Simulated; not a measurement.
# CH4AlB: results and run times by method

CH4AlB has 7 atoms, and is taken here as neutral and with spin multiplicity 1. A run at the CCSD(T)/def2-TZVPP level (160 basis functions) finished in 14 s, on 2 threads of an Arm Neoverse V2. Every run below took under a minute.

Neighbour distances: Al–C 1.80 Å, Al–B 2.07 Å, C–H 1.09 Å, B–H 1.20 Å. Single points, computed with an electronic-structure code. Settings: def2-TZVPP (160 functions). Each run used 2 threads of an Arm Neoverse V2.

| Method | Energy (hartree) | Correlation energy (hartree) | HOMO–LUMO gap (eV) | Wall time | Notes |
| --- | --- | --- | --- | --- | --- |
| PBE-D4 | −307.46605 | – | – | 1.4 s |  |
| r²SCAN-D4 | −307.62646 | – | – | 3.4 s |  |
| B3LYP-D4 | −307.73960 | – | – | 1.8 s |  |
| PBE0-D4 | −307.49409 | – | 2.58 | 1.8 s |  |
| ωB97M-V | −307.63313 | – | – | 6.0 s |  |
| CCSD(T) | −307.09817 | −0.39985 | – | 14 s | 7 frozen orbitals |

On like hardware and at like settings, r²SCAN-D4 took about 2.4 times as long as PBE-D4, ωB97M-V about 4.1 times and CCSD(T) about 9.3 times.

The CCSD(T) run was launched with `dft run in.yaml --threads 2 --pin off --events-out ev --progress --plain --max-ram 4352MiB`.

Times are wall-clock times, each measured once on a shared host, where other jobs can slow it. The times of the program are those of a development build of December 2026. Unless noted, its times include a search for a lower state from other starts. Results belong to these settings; their convergence is not shown here.
